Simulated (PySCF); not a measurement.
# C3H6ClNSi at 5 levels of theory: results, times and hardware

C3H6ClNSi (SMILES C=C[SiH](Cl)N=C) has 12 atoms, and is taken here as neutral and with spin multiplicity 1. An NMR calculation at the B3LYP/pcSseg-1 level (146 basis functions) needed 17 s in PySCF, on 1 thread of an Arm Neoverse V1. Every run below took under a minute.

Neighbour distances include: Si–Cl 2.09 Å, Si–N 1.74 Å, Si–C 1.85 Å, C–N 1.26 Å. NMR calculations, run with PySCF 2.14.0 (with in-house routines). Settings: pcSseg-1 (146 functions); density fitting. Each one ran with 1 thread of an Arm Neoverse V1.
- BP86: 19 s; mean C shielding 25.5 ppm, mean H shielding 24.18 ppm, HOMO–LUMO gap 3.79 eV
- PBE: 19 s; mean C shielding 25.6 ppm, mean H shielding 24.09 ppm, HOMO–LUMO gap 3.76 eV
- B3LYP: 17 s; mean C shielding 23.7 ppm, mean H shielding 24.44 ppm, HOMO–LUMO gap 5.82 eV
- PBE0: 13 s; mean C shielding 28.2 ppm, mean H shielding 24.21 ppm, HOMO–LUMO gap 6.29 eV
- ωB97X-D: 17 s; mean C shielding 27.8 ppm, mean H shielding 24.38 ppm, HOMO–LUMO gap 10.06 eV

With matching settings and hardware, PBE0 took about 0.67 times as long as PBE. A ratio under one can come from fewer iterations or a quieter host.

Each time is the wall time of a single run on a shared host, where other jobs can slow it. Results belong to these settings; their convergence is not shown here.
